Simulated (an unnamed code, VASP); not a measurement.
PBEsol and r²SCAN for CsAg3Cl4

The system is a crystal of composition CsAg3Cl4. A relaxation of cell and atoms at the r²SCAN+rVV10 level (8 atoms, 4×4×6 k mesh) needed 88 s in the unnamed code, on 4 threads of an Arm Neoverse V1.

Starting cell: 8 atoms, space group Cmmm, edges of 7.119, 7.119 and 4.048 Å, angles of 90°, 90° and 108.9°, 24.27 Å³ per atom. Relaxation of cell and atoms, run with the unnamed code. Further output: fields on a grid. Settings: plane waves to 500 eV with PAW; a 4×4×6 k mesh; no spin polarisation. r²SCAN+rVV10 took 88 s on 4 threads of an Arm Neoverse V1. Result: relaxed volume 24.94 Å³/atom, gap 1.14 eV.

The cell is the same as at the start above. Single point with forces, stress and fields on a grid, computed with VASP 6.6.1. Settings: plane waves to 500 eV with PAW (Ag, Cl, Cs_sv); a 4×4×6 k mesh; no spin polarisation; PBEsol. Result: gap 0.55 eV, pressure 0.0 GPa, largest force 0.018 eV/Å.

The r²SCAN+rVV10 run was launched with:
    dft run input.yaml --threads 4 --pin off --max-ram 4608MiB --backend cpu --events-out ev --progress --plain --runs-dir out

Each time is the wall time of a single run on a shared host, where other jobs can slow it. The unnamed code was a development build of December 2026, and later builds may differ in speed. Gaps are read on the k mesh, which can miss the band edges. Results belong to these settings; their convergence is not shown here.
